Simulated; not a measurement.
# How long does PBE0 take for Nb3S6?

Nb3S6 has 9 atoms, and is taken here as neutral and with spin multiplicity 4, which need not be its ground state. A run at the PBE0-D4/def2-TZVP level (342 basis functions) needed 7.0 s, on one NVIDIA H100 GPU and 2 threads of an AMD EPYC 7R13 (Zen 3), building on an earlier run. Every run below took under five minutes.

Neighbour distances: Nb–Nb 2.97 to 3.50 Å, Nb–S 2.15 to 2.53 Å. Single points, run with an electronic-structure code. Settings: unrestricted; core potential; started from an earlier run.
- PBE-D4 (def2-TZVP, 342 functions; no search from other starts): 7.0 s on one NVIDIA H100 GPU and 2 threads of an AMD EPYC 7R13 (Zen 3); energy −2559.70409 hartree
- r²SCAN-D4 (def2-TZVP, 342 functions; no search from other starts): 9.5 s on one NVIDIA H100 GPU and 2 threads of an AMD EPYC 7R13 (Zen 3); energy −2560.55804 hartree
- PBE0-D4 (def2-SVP, 201 functions): 1.7 min on 2 threads of an AMD EPYC 7R13 (Zen 3); energy −2558.87810 hartree
- PBE0-D4 (def2-TZVP, 342 functions; no search from other starts): 7.0 s on one NVIDIA H100 GPU and 2 threads of an AMD EPYC 7R13 (Zen 3); energy −2559.74152 hartree

No ratio to PBE-D4/def2-TZVP is drawn for r²SCAN-D4/def2-TZVP, PBE0-D4/def2-SVP or PBE0-D4/def2-TZVP, because of different hardware or settings or a start from an earlier run.

The PBE0-D4/def2-TZVP run was launched with `dft run in.yaml --threads 2 --pin off --events-out ev --progress --plain --max-ram 32768MiB --backend cuda --devices 0, --max-vram 18GiB`.

Each time is the wall time of a single run on a host shared with other jobs, which makes it rough. Other jobs may have used the GPU too. The program was a development build of December 2026, and later builds may differ in speed. Unless noted, its times include a search for a lower state from other starts. Results belong to these settings; their convergence is not shown here.
